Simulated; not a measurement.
# The cost of calculations on Li3H2

Li3H2 has 5 atoms, and is taken here with a charge of −1 and with spin multiplicity 1. A run at the CCSD(T)/def2-TZVPD level (69 basis functions) needed 0.75 s, on 4 threads of an Arm Neoverse V1, building on an earlier run.

Neighbour distances: Li–Li 2.82 to 3.03 Å, Li–H 1.70 to 1.71 Å. Single points, run with an electronic-structure code. Settings: def2-TZVPD (69 functions). Each one ran with 4 threads of an Arm Neoverse V1.

| Method | Energy (hartree) | Correlation energy (hartree) | HOMO–LUMO gap (eV) | Wall time | Notes |
| --- | --- | --- | --- | --- | --- |
| PBE-D4 | −23.67640 | – | 0.48 | 0.45 s | no search from other starts; started from an earlier run |
| r²SCAN-D4 | −23.72502 | – | 0.56 | 1.0 s | no search from other starts; started from an earlier run |
| PBE0-D4 | −23.68925 | – | 1.14 | 0.40 s |  |
| CCSD(T) | −23.68232 | −0.20252 | – | 0.75 s | no frozen orbitals; no search from other starts; started from an earlier run |

No ratio to PBE-D4 is drawn for r²SCAN-D4, PBE0-D4 or CCSD(T), because of different settings or a start from an earlier run. The highest filled level lies above zero in at least one run, where the extra charge is then held only by the finite basis.

The CCSD(T) run was launched with `dft run in.yaml --threads 4 --pin off --events-out ev --progress --plain --max-ram 3916MiB`.

Times are wall-clock times, each measured once on a shared host, where other jobs can slow it. The times of the program are those of a development build of December 2026. Unless noted, its times include a search for a lower state from other starts. Results belong to these settings; their convergence is not shown here.
